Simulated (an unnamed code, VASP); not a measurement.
How long does B3LYP take for Ga?

The system is a crystal of composition Ga. A relaxation of cell and atoms at the B3LYP level (2 atoms, 5×5×4 k mesh) took 86 s in the unnamed code, on one NVIDIA H100 GPU and 2 threads of an AMD EPYC 7R13 (Zen 3).

Starting cell: 2 atoms, space group C2/c, edges of 4.257, 4.257 and 3.332 Å, angles of 90.7°, 90.7° and 142.1°, 18.54 Å³ per atom. Relaxations of cell and atoms, run with the unnamed code. Settings: no spin polarisation.

Method     Basis        k mesh   Relaxed volume (Å³/atom)  Gap (eV)  Wall time  Hardware                                                 Notes
PBE        PAW, 420 eV  10×10×8  19.14                     none      2.1 min    2 threads, Intel Xeon at 2.5 GHz (Skylake/Cascade Lake)  also fields on a grid
revPBE-D4  PAW, 420 eV  10×10×8  17.47                     none      90 s       2 threads, Intel Xeon at 2.5 GHz (Skylake/Cascade Lake)  also fields on a grid
r²SCAN     PAW, 500 eV  10×10×8  18.12                     none      89 s       2 threads, Arm Neoverse V2
HF         PAW, 420 eV  5×5×4    20.50                     none      2.3 min    1 × NVIDIA H100 + 2 threads, AMD EPYC 7R13 (Zen 3)       also fields on a grid
B3LYP      PAW, 420 eV  5×5×4    20.14                     none      86 s       1 × NVIDIA H100 + 2 threads, AMD EPYC 7R13 (Zen 3)
HSE06      PAW, 420 eV  5×5×4    18.30                     none      2.1 min    1 × NVIDIA H100 + 2 threads, AMD EPYC 7R13 (Zen 3)
PBE0       PAW, 420 eV  5×5×4    18.46                     none      1.7 min    2 threads, Arm Neoverse V2                               also fields on a grid

No ratio to PBE is drawn for the higher levels, since the runs differ in hardware and settings.

The starting cell is the same as at the start above. Relaxations of cell and atoms, run with VASP 6.6.1. Settings: no spin polarisation.

Method      Basis               k mesh    Relaxed volume (Å³/atom)  Gap (eV)  Notes
PBE-D3(BJ)  PAW (Ga_d), 600 eV  10×10×8   18.23                     none
r²SCAN      PAW (Ga_d), 550 eV  13×13×10  18.15                     none
B3LYP       PAW (Ga_d), 600 eV  4×4×3     20.18                     none      PRECFOCK = Fast

Each step of the B3LYP (VASP) run was launched with:
    mpirun -np 1 vasp_std > vasp.out

Each time is the wall time of a single run on a shared host, where other jobs can slow it. Other jobs may have used the GPU too. The times of the unnamed code are those of a development build of December 2026. The 4×4×3 and 5×5×4 meshes are coarse, and a denser one would cost more. Results belong to these settings; their convergence is not shown here.
